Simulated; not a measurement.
# ScSn7O15 at 3 levels of theory: results, times and hardware

The system is a supercell of composition ScSn7O15 with a charge of −1 per cell. A run at the HSE06 level (23 atoms, 1×1×1 shifted k mesh) needed 6.9 s, on 8 threads of an AMD EPYC 9R45 (Zen 5), building on an earlier run.

Cell: 23 atoms, edges of 6.827, 6.827 and 6.476 Å, angles of 90°, 13.12 Å³ per atom. Single points with forces, computed with an electronic-structure code. Settings: a 1×1×1 shifted k mesh; no spin polarisation. Hardware for each run: 8 threads of an AMD EPYC 9R45 (Zen 5).
- PBE (plane waves to 550 eV with PAW (an earlier set)): 1.4 s; gap 1.94 eV, largest force 0.029 eV/Å
- r²SCAN (plane waves to 500 eV with PAW (an earlier set)): 1.7 s; gap 2.25 eV, largest force 0.314 eV/Å
- HSE06 (plane waves to 420 eV with PAW (an earlier set); started from an earlier run; also populations and analysis of states): 6.9 s; gap 2.98 eV, largest force 0.351 eV/Å

No ratio to PBE is drawn for r²SCAN or HSE06, since the runs differ in settings. At one k point in this cell, the results of HSE06 may be off.

The HSE06 run was launched with `dft run input.yaml --threads 8 --pin off --max-ram 19783MiB --backend cpu --events-out ev --progress --plain --runs-dir out`.

Times are wall-clock times, each measured once on a host shared with other jobs, which makes it rough. The program was a development build of December 2026, and later builds may differ in speed. Gaps lie between the cell's highest filled and lowest empty level on the k mesh. The 1×1×1 mesh is coarse, and a denser one would cost more. The results hold for the settings shown, and need not be converged.
